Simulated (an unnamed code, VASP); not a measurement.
Cu: results and run times by method

The system is a periodic cell of composition Cu. A run at the HSE06 level (1 atom, 1×1×1 k mesh) finished in 28 min in VASP, with 1 MPI rank on a virtual AMD Turin.

Cell: 1 atom, edges of 14.000, 14.400 and 14.800 Å, angles of 90°. Single points with populations, run with VASP 6.6.1. Settings: a 1×1×1 k mesh; spin-polarised; symmetry off.

Method   Basis             Gap (eV)  Net moment (μB)  Wall time  Hardware                                         Notes
PBE      PAW (Cu), 520 eV  0.83      1.00             4.9 min    1 MPI rank, Intel Xeon 6975P-C (Granite Rapids)
r²SCAN   PAW (Cu), 580 eV  1.38      1.00             25 min     1 MPI rank, Intel Xeon
HSE06    PAW (Cu), 520 eV  1.97      1.00             28 min     1 MPI rank, virtual AMD Turin                    also fields on a grid
PBE0     PAW (Cu), 520 eV  2.75      1.00             14 min     1 MPI rank, virtual AMD Turin
r²SCANh  PAW (Cu), 580 eV  2.40      1.00             38 min     1 MPI rank, Intel Xeon

With matching settings and hardware, r²SCANh took about 1.5 times as long as r²SCAN. No ratio to r²SCAN is drawn for HSE06 or PBE0, since the runs differ in hardware and settings. The gap is 1.14 eV wider with HSE06 than with PBE. The times of r²SCAN, HSE06, PBE0 and r²SCANh include a first step with PBE, which took 7.4 min, 5.4 min, 5.9 min and 8.0 min. A busy host probably lengthened the runs of PBE, HSE06 and PBE0.

The cell is the same as above. Single points, computed with the unnamed code. Settings: a 1×1×1 k mesh; spin-polarised; symmetry off. Each run used 4 threads of an Arm Neoverse V1.

Method  Basis                      Gap (eV)  Net moment (μB)
PBE     PAW (another set), 420 eV  0.83      1.00
r²SCAN  PAW (another set), 500 eV  1.40      1.00
PBE0    PAW (another set), 420 eV  2.74      1.00

No ratio to PBE is drawn for r²SCAN or PBE0, because of different settings or searches for a lower state. From PBE to PBE0 the gap goes from 0.83 to 2.74 eV.

Each step of the HSE06 run was launched with:
    mpirun -np 1 vasp_gam > vasp.out

Times are wall-clock times, each measured once on a shared host, where other jobs can slow it. Gaps lie between the cell's highest filled and lowest empty level on the k mesh. The results hold for the settings shown, and need not be converged.
